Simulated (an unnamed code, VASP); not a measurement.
# Timings for Rb2NaMoCl6: PBE and r²SCAN

The system is a crystal of composition Rb2NaMoCl6. A run at the r²SCAN level (10 atoms, 3×3×3 k mesh) took 3.4 min in VASP, with 1 MPI rank on an Intel Xeon 6975P-C (Granite Rapids).

Starting cell: 10 atoms, space group Fm-3m, edges of 7.212 Å, angles of 60°, 26.52 Å³ per atom. Relaxation of cell and atoms, run with the unnamed code. Further output: populations. Settings: plane waves to 420 eV with PAW; a 4×4×4 k mesh; spin-polarised; PBE-D3(BJ). Result: relaxed volume 26.98 Å³/atom, gap 1.51 eV, net moment 3.00 μB.

Another cell: 10 atoms, space group Fm-3m, edges of 7.280 Å, angles of 60°, 27.28 Å³ per atom. Single point with forces, stress and fields on a grid, run with VASP 6.6.1. Settings: plane waves to 520 eV with PAW (Cl, Mo_sv, Na_pv, Rb_sv); a 3×3×3 k mesh; no spin polarisation. r²SCAN took 3.4 min with 1 MPI rank on an Intel Xeon 6975P-C (Granite Rapids). Result: no gap, pressure −0.2 GPa, largest force 0.155 eV/Å.

The time of r²SCAN includes a first step with PBE, which took 52 s.

Each step of the r²SCAN run was launched with `mpirun -np 1 vasp_std > vasp.out`.

Each time is the wall time of a single run on a host shared with other jobs, which makes it rough. The unnamed code was a development build of December 2026. Gaps are read on the k mesh, which can miss the band edges. Results belong to these settings; their convergence is not shown here.
